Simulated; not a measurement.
# C3H6OS: results and run times by method

C3H6OS (SMILES CCC(O)=S) has 11 atoms, and is taken here as neutral and with spin multiplicity 1. A run at the CCSD(T)/def2-TZVPP level (250 basis functions) needed 5.4 min, on 4 threads of an AMD EPYC 7571. Every run below took under ten minutes.

Neighbour distances include: C–S 1.62 Å, C–O 1.34 Å, C–C 1.50 to 1.53 Å, O–H 0.97 Å. Single points, computed with an electronic-structure code. Hardware for each run: 4 threads of an AMD EPYC 7571.

| Method | Basis | Energy (hartree) | Correlation energy (hartree) | HOMO–LUMO gap (eV) | Dipole (D) | Wall time | Notes |
| --- | --- | --- | --- | --- | --- | --- | --- |
| PBE-D4 | def2-TZVPP (250 functions) | −591.02959 | – | 2.92 | 4.28 | 7.5 s | also forces |
| r²SCAN-D4 | def2-TZVPP (250 functions) | −591.29591 | – | 3.29 | 4.47 | 12 s | also forces |
| PBE0-D4 | def2-TZVPP (250 functions) | −591.07296 | – | 5.06 | – | 8.5 s |  |
| ωB97M-V | def2-TZVPP (250 functions) | −591.32452 | – | 9.43 | 4.40 | 30 s | also forces |
| ωB97X-V | def2-TZVPP (250 functions) | −591.30739 | – | 9.64 | – | 20 s |  |
| B2PLYP | def2-TZVPP (250 functions) | −591.14361 | – | – | – | 15 s | 9 frozen orbitals |
| MP2 | def2-QZVPP (478 functions) | −590.57246 | −0.98453 | – | – | 52 s | 9 frozen orbitals |
| CCSD(T) | def2-TZVPP (250 functions) | −590.56774 | −0.99999 | – | – | 5.4 min | 9 frozen orbitals |

On like hardware and at like settings, r²SCAN-D4/def2-TZVPP took about 1.5 times as long as PBE-D4/def2-TZVPP, and ωB97M-V/def2-TZVPP about 3.9 times. No ratio to PBE-D4/def2-TZVPP is drawn for the other higher levels, since the runs differ in settings.

The CCSD(T)/def2-TZVPP run was launched with `dft run in.yaml --threads 4 --pin off --events-out ev --progress --plain --max-ram 10444MiB`.

Each time is the wall time of a single run on a host shared with other jobs, which makes it rough. The times of the program are those of a development build of December 2026. Unless noted, its times include a search for a lower state from other starts. Results belong to these settings; their convergence is not shown here.
